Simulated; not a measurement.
# GeSi2H2O at 2 levels of theory: results, times and hardware

GeSi2H2O (SMILES O1[Si][GeH]=[SiH]1) has 6 atoms, and is taken here as neutral and with spin multiplicity 1. A run at the r²SCAN-D4/def2-SVP level (92 basis functions) took 2.1 s, on 2 threads of an Intel Xeon Platinum 8259CL (Cascade Lake). Every run below took under ten seconds.

Neighbour distances: Ge–Si 2.47 to 2.50 Å, Si–O 1.60 to 1.75 Å, Ge–H 1.67 Å, Si–H 1.48 Å. Single points, computed with an electronic-structure code. Each run used 2 threads of an Intel Xeon Platinum 8259CL (Cascade Lake).
- r²SCAN-D4 (def2-SVP, 92 functions; no search from other starts): 2.1 s; energy −2731.76587 hartree, HOMO–LUMO gap 0.59 eV
- HF (STO-3G, 43 functions): 0.51 s; energy −2697.85337 hartree

No cost ratio is given, since the runs differ in settings.

The r²SCAN-D4/def2-SVP run was launched with `dft run input.yaml --threads 2 --pin off --max-ram 4350MiB --events-out events.jsonl --progress --plain --runs-dir runs`.

Each time is the wall time of a single run on a shared host, where other jobs can slow it. The times of the program are those of a development build of December 2026. Unless noted, its times include a search for a lower state from other starts. The results hold for the settings shown, and need not be converged.
